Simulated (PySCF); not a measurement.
# C5H7N2 at 2 levels of theory: results, times and hardware

C5H7N2 (SMILES Cc1cc(C)[n-]n1) has 14 atoms, and is taken here with a charge of −1 and with spin multiplicity 1. An NMR calculation at the PBE0/pcSseg-1 level (154 basis functions) needed 12 s in PySCF, on 1 thread of an Arm Neoverse V1. Every run below took under a minute.

Neighbour distances: N–N 1.34 Å, C–N 1.34 Å, C–C 1.41 to 1.50 Å, C–H 1.09 to 1.11 Å. NMR calculation, computed with PySCF 2.14.0 (with in-house routines). Settings: pcSseg-1 (154 functions); density fitting. PBE0 took 12 s on 1 thread of an Arm Neoverse V1. Result: mean C shielding 101.0 ppm, mean H shielding 28.69 ppm, HOMO–LUMO gap 6.51 eV.

The geometry is the same as above. Single point, run with PySCF 2.14.0 (with in-house routines). Settings: ma-def2-TZVP (287 functions); density fitting; continuum solvent, cyclohexane. ωB97X-D3(BJ) took 19 s on 1 thread of an Arm Neoverse V1. Result: energy −304.55063 hartree, HOMO–LUMO gap 7.98 eV.

Each time is the wall time of a single run on a host shared with other jobs, which makes it rough. The results hold for the settings shown, and need not be converged.
